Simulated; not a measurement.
# Timings for CsTaN2: PBE and r²SCAN

The system is a crystal of composition CsTaN2. A relaxation of cell and atoms at the r²SCAN level (8 atoms, 6×6×6 k mesh) needed 2.1 min, on 1 thread of an Arm Neoverse V1. Every run below took under five minutes.

Starting cell: 8 atoms, space group I-42d, edges of 6.237 Å, angles of 120.2°, 120.2° and 89.6°, 21.37 Å³ per atom. Relaxations of cell and atoms, run with an electronic-structure code. Settings: a 6×6×6 k mesh; no spin polarisation.

| Method | Basis | Relaxed volume (Å³/atom) | Gap (eV) | Wall time | Hardware |
| --- | --- | --- | --- | --- | --- |
| PBE | PAW, 420 eV | 21.74 | 2.25 | 72 s | 1 thread, Arm Neoverse V2 |
| r²SCAN | PAW, 500 eV | 21.24 | 2.63 | 2.1 min | 1 thread, Arm Neoverse V1 |

No ratio is drawn from the two times, since the runs differ in hardware and settings.

The r²SCAN run was launched with `dft run input.yaml --threads 1 --pin off --max-ram 2560MiB --backend cpu --events-out ev --progress --plain --runs-dir out`.

Each time is the wall time of a single run on a shared host, where other jobs can slow it. The program was a development build of December 2026, and later builds may differ in speed. Gaps are read on the k mesh, which can miss the band edges. Results belong to these settings; their convergence is not shown here.
